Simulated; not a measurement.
What PBE and CCSD(T) cost for ICl4

ICl4 has 5 atoms, and is taken here with a charge of −1 and with spin multiplicity 1. A run at the CCSD(T)/def2-SVPD level (143 basis functions) needed 25 s, on 4 threads of an Arm Neoverse V2, building on an earlier run. Every run below took under a minute.

Neighbour distances: I–Cl 2.57 Å. Single points, run with an electronic-structure code. Settings: no search from other starts; core potential; started from an earlier run. Each one ran with 4 threads of an Arm Neoverse V2.

Method     Basis                       Energy (hartree)  Correlation energy (hartree)  HOMO–LUMO gap (eV)  Wall time  Notes
PBE-D4     def2-SVPD (143 functions)   −2137.34264       –                             2.41                1.4 s
r²SCAN-D4  def2-TZVPD (243 functions)  −2138.69811       –                             2.81                7.0 s
B3LYP-D4   def2-TZVPD (243 functions)  −2138.86542       –                             3.99                8.5 s      also forces
HSE06-D4   def2-TZVPD (243 functions)  −2138.07483       –                             3.66                6.0 s
PBE0-D4    def2-SVPD (143 functions)   −2137.49132       –                             4.31                2.6 s
PBE-QIDH   def2-TZVPD (243 functions)  −2137.59327       –                             –                   9.0 s      24 frozen orbitals
RPA@PBE    def2-SVPD (143 functions)   −2135.30193       −1.21623                      –                   3.6 s      24 frozen orbitals
CCSD(T)    def2-SVPD (143 functions)   −2134.98695       −0.84612                      –                   25 s       24 frozen orbitals

No ratio to PBE-D4/def2-SVPD is drawn for the higher levels, because of different settings or a start from an earlier run.

The CCSD(T)/def2-SVPD run was launched with:
    dft run in.yaml --threads 4 --pin off --events-out ev --progress --plain --max-ram 3916MiB

Times are wall-clock times, each measured once on a host shared with other jobs, which makes it rough. The times of the program are those of a development build of December 2026. The results hold for the settings shown, and need not be converged.
